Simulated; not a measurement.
# How long does r²SCAN take for PdC2?

The system is a crystal of composition PdC2. A relaxation of cell and atoms at the r²SCAN level (3 atoms, 14×14×14 k mesh) took 31 s, on 1 thread of an Arm Neoverse V1. Every run below took under a minute.

Starting cell: 3 atoms, space group Fm-3m, edges of 3.521 Å, angles of 60°, 10.29 Å³ per atom. Relaxation of cell and atoms, run with an electronic-structure code. Settings: plane waves to 500 eV with PAW; a 14×14×14 k mesh; no spin polarisation. r²SCAN took 31 s on 1 thread of an Arm Neoverse V1. Result: relaxed volume 10.33 Å³/atom, no gap.

Starting cell: 3 atoms, space group Fm-3m, edges of 3.491 Å, angles of 60°, 10.03 Å³ per atom. Relaxation of cell and atoms, computed with an electronic-structure code. Settings: plane waves to 420 eV with PAW; a 14×14×14 k mesh; no spin polarisation. PBEsol took 11 s on 1 thread of an Arm Neoverse V1. Result: relaxed volume 10.06 Å³/atom, no gap.

The r²SCAN run was launched with `dft run input.yaml --threads 1 --pin off --max-ram 2560MiB --backend cpu --events-out ev --progress --plain --runs-dir out`.

Each time is the wall time of a single run on a shared host, where other jobs can slow it. The times of the program are those of a development build of December 2026. Results belong to these settings; their convergence is not shown here.
